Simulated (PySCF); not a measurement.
# The cost of calculations on C3HBN3

C3HBN3 (SMILES N#C[BH-](C#N)C#N) has 8 atoms, and is taken here with a charge of −1 and with spin multiplicity 1. An NMR calculation at the PBE0/pcSseg-1 level (124 basis functions) needed 5.7 s in PySCF, on 1 thread of an Arm Neoverse V2. Every run below took under ten seconds.

Neighbour distances: C–N 1.16 Å, B–C 1.59 Å, B–H 1.23 Å. NMR calculation, computed with PySCF 2.14.0 (with in-house routines). Settings: pcSseg-1 (124 functions); density fitting. PBE0 took 5.7 s on 1 thread of an Arm Neoverse V2. Result: mean C shielding 50.0 ppm, mean H shielding 29.25 ppm, HOMO–LUMO gap 8.99 eV.

The geometry is the same as above. Single point, computed with PySCF 2.14.0 (with in-house routines). Settings: ma-def2-SVP (131 functions); density fitting. ωB97X-D3(BJ) took 3.4 s on 1 thread of an Arm Neoverse V2. Result: energy −304.01994 hartree, HOMO–LUMO gap 11.39 eV.

Each time is the wall time of a single run on a host shared with other jobs, which makes it rough. Results belong to these settings; their convergence is not shown here.
